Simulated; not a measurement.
Rh2P: results and run times by method

The system is a crystal of composition Rh2P. A relaxation of cell and atoms at the r²SCAN level (3 atoms, 14×14×14 k mesh) finished in 46 s, on 1 thread of an Arm Neoverse V1. Every run below took under a minute.

Starting cell: 3 atoms, space group Fm-3m, edges of 3.921 Å, angles of 60°, 14.21 Å³ per atom. Relaxations of cell and atoms, run with an electronic-structure code. Settings: a 14×14×14 k mesh; no spin polarisation. Each run used 1 thread of an Arm Neoverse V1.

Method      Basis        Relaxed volume (Å³/atom)  Gap (eV)  Wall time
PBE-D3(BJ)  PAW, 420 eV  13.78                     none      22 s
r²SCAN      PAW, 500 eV  13.92                     none      46 s

No cost ratio is given, since the runs differ in settings.

The r²SCAN run was launched with:
    dft run input.yaml --threads 1 --pin off --max-ram 2560MiB --backend cpu --events-out ev --progress --plain --runs-dir out

Each time is the wall time of a single run on a shared host, where other jobs can slow it. The program was a development build of December 2026, and later builds may differ in speed. The results hold for the settings shown, and need not be converged.
